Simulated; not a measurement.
# What PBE and r²SCAN cost for Cu2CdSnTe4

The system is a crystal of composition Cu2CdSnTe4. A run at the r²SCAN level (8 atoms, 6×6×6 k mesh) finished in 1.7 min, on 2 threads of an Arm Neoverse V2. Every run below took under five minutes.

Cell: 8 atoms, space group I-4, edges of 7.633 Å, angles of 131.8°, 131.8° and 70.5°, 30.23 Å³ per atom. Single points with forces, stress and bands on a path, run with an electronic-structure code. Settings: a 6×6×6 k mesh; no spin polarisation. Hardware for each run: 2 threads of an Arm Neoverse V2.
- PBE (plane waves to 420 eV with PAW): 42 s; no gap, pressure 1.4 GPa, largest force 0.120 eV/Å
- r²SCAN (plane waves to 500 eV with PAW): 1.7 min; gap 0.03 eV, pressure 0.0 GPa, largest force 0.002 eV/Å

No cost ratio is given, since the runs differ in settings.

Starting cell: 8 atoms, space group I-4, edges of 7.559 Å, angles of 131.8°, 131.8° and 70.6°, 29.41 Å³ per atom. Relaxation of cell and atoms, computed with an electronic-structure code. Settings: plane waves to 500 eV with PAW; a 6×6×6 k mesh; no spin polarisation. r²SCAN+rVV10 took 3.9 min on 4 threads of an Arm Neoverse V1. Result: relaxed volume 29.72 Å³/atom, gap 0.03 eV.

The r²SCAN run was launched with `dft run input.yaml --threads 2 --pin off --max-ram 3686MiB --backend cpu --events-out ev --progress --plain --runs-dir out`.

Each time is the wall time of a single run on a host shared with other jobs, which makes it rough. The times of the program are those of a development build of December 2026. Gaps are read on the k mesh, which can miss the band edges. The results hold for the settings shown, and need not be converged.
